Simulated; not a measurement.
# MnS2: results and run times by method

The system is a crystal of composition MnS2. A run at the r²SCAN level (3 atoms, 6×6×4 k mesh) needed 5.3 s, on 2 threads of an Arm Neoverse V2. Every run below took under a minute.

Cell: 3 atoms, space group P-3m1, edges of 3.393, 3.393 and 5.473 Å, angles of 90°, 90° and 120°, 18.19 Å³ per atom. Single points with forces and stress, computed with an electronic-structure code. Settings: spin-polarised. Hardware for each run: 2 threads of an Arm Neoverse V2.
- PBE (plane waves to 420 eV with PAW; 9×9×5 mesh; also fields on a grid): 4.4 s; no gap, pressure −4.8 GPa, largest force 1.015 eV/Å, net moment 2.94 μB
- PBEsol+U (plane waves to 420 eV with PAW; 6×6×4 mesh; U = 4 eV on Mn): 27 s; no gap, pressure −0.9 GPa, largest force 0.304 eV/Å, net moment 3.01 μB
- r²SCAN (plane waves to 500 eV with PAW; 6×6×4 mesh): 5.3 s; no gap, pressure −3.9 GPa, largest force 1.043 eV/Å, net moment 3.01 μB

No ratio to PBE is drawn for r²SCAN, since the runs differ in settings.

The r²SCAN run was launched with `dft run input.yaml --threads 2 --pin off --max-ram 5632MiB --backend cpu --events-out ev --progress --plain --runs-dir out`.

Each time is the wall time of a single run on a host shared with other jobs, which makes it rough. The times of the program are those of a development build of December 2026. With spin, its times can include a search for a lower state. Some runs may not have reached the lowest state. The results hold for the settings shown, and need not be converged.
